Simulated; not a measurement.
# HSF: results and run times by method

HSF has 3 atoms, and is taken here as neutral and with spin multiplicity 1. A run at the CCSD(T)/def2-QZVPP level (157 basis functions) finished in 19 s, on 1 thread of an Arm Neoverse N1. Every run below took under a minute.

Neighbour distances: S–F 1.62 Å, S–H 1.35 Å. Single points, run with an electronic-structure code.

| Method | Basis | Energy (hartree) | Correlation energy (hartree) | HOMO–LUMO gap (eV) | Dipole (D) | Wall time | Hardware | Notes |
| --- | --- | --- | --- | --- | --- | --- | --- | --- |
| PBE | cc-pVDZ (37 functions) | −498.32193 | – | 3.41 | – | 0.39 s | 1 thread, Arm Neoverse V1 |  |
| revPBE | cc-pVDZ (37 functions) | −498.48311 | – | – | – | 0.36 s | 1 thread, Arm Neoverse V1 |  |
| r²SCAN | cc-pVDZ (37 functions) | −498.51763 | – | – | 1.60 | 1.2 s | 1 thread, Arm Neoverse V1 | also forces |
| HF | cc-pVDZ (37 functions) | −497.50554 | – | – | – | 0.74 s | 1 thread, Arm Neoverse V1 | unrestricted |
| B3LYP | cc-pVDZ (37 functions) | −498.60576 | – | – | – | 0.51 s | 1 thread, Arm Neoverse V1 |  |
| HSE06 | cc-pVDZ (37 functions) | −498.34312 | – | – | – | 0.57 s | 1 thread, Arm Neoverse V1 |  |
| ωB97M-V | cc-pVDZ (37 functions) | −498.54098 | – | 10.75 | 1.67 | 2.4 s | 1 thread, Arm Neoverse V1 | also forces |
| B2PLYP | cc-pVDZ (37 functions) | −498.37536 | – | – | – | 0.72 s | 1 thread, Arm Neoverse V1 | 6 frozen orbitals |
| MP2 | cc-pVDZ (37 functions) | −497.82472 | −0.31917 | – | – | 0.30 s | 1 thread, Arm Neoverse V1 | 6 frozen orbitals; also forces |
| RPA@PBE | cc-pVDZ (37 functions) | −497.98877 | −0.50194 | – | – | 0.69 s | 1 thread, Arm Neoverse V1 | 6 frozen orbitals |
| SC-NEVPT2(12,7) | cc-pVDZ (37 functions) | −498.84169 | – | – | – | 0.66 s | 1 thread, Arm Neoverse V1 | frozen core; scalar-relativistic |
| CCSD(T) | cc-pVDZ (37 functions) | −497.85218 | −0.34664 | – | – | 0.66 s | 1 thread, Arm Neoverse V1 | 6 frozen orbitals; also forces |
| CCSD(T) | def2-QZVPP (157 functions) | −498.08959 | −0.50334 | – | – | 19 s | 1 thread, Arm Neoverse N1 | 6 frozen orbitals |
| BCCD(T) | cc-pVDZ (37 functions) | −497.85225 | −0.34671 | – | – | 0.45 s | 1 thread, Arm Neoverse V1 | 6 frozen orbitals |
| CCSDT(Q) | cc-pVDZ (37 functions) | −497.85346 | −0.34791 | – | – | 4.7 s | 1 thread, Arm Neoverse V1 | 6 frozen orbitals |

At the same numerical settings on the same kind of machine, ωB97M-V/cc-pVDZ took about 1.9 times as long as r²SCAN/cc-pVDZ. No ratio to r²SCAN/cc-pVDZ is drawn for the other higher levels, because of different hardware or settings or a very short run. CCSDT(Q)/cc-pVDZ lies 1.28 millihartree below CCSD(T)/cc-pVDZ.

The CCSD(T)/def2-QZVPP run was launched with `dft run in.yaml --threads 1 --pin off --events-out ev --progress --plain --max-ram 2393MiB`.

Times are wall-clock times, each measured once on a shared host, where other jobs can slow it. The program was a development build of December 2026, and later builds may differ in speed. Unless noted, its times include a search for a lower state from other starts. Results belong to these settings; their convergence is not shown here.
